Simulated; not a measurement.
C2H4OZn: results and run times by method

C2H4OZn has 8 atoms, and is taken here as neutral and with spin multiplicity 1. A run at the r²SCAN-D4/def2-SVP level (93 basis functions) finished in 1.6 s, on 2 threads of an Arm Neoverse V2. Every run below took under ten seconds.

Neighbour distances: Zn–C 2.28 Å, C–O 1.22 Å, C–C 1.51 Å, C–H 1.09 to 1.11 Å. Single points, computed with an electronic-structure code. Hardware for each run: 2 threads of an Arm Neoverse V2.

Method     Basis                    Energy (hartree)  Wall time  Notes
r²SCAN-D4  def2-SVP (93 functions)  −1932.71939       1.6 s      no search from other starts
HF         STO-3G (37 functions)    −1908.09771       0.86 s

No cost ratio is given, since the runs differ in settings.

The r²SCAN-D4/def2-SVP run was launched with:
    dft run input.yaml --threads 2 --pin off --max-ram 4350MiB --events-out events.jsonl --progress --plain --runs-dir runs

Each time is the wall time of a single run on a host shared with other jobs, which makes it rough. The times of the program are those of a development build of December 2026. Unless noted, its times include a search for a lower state from other starts. The results hold for the settings shown, and need not be converged.
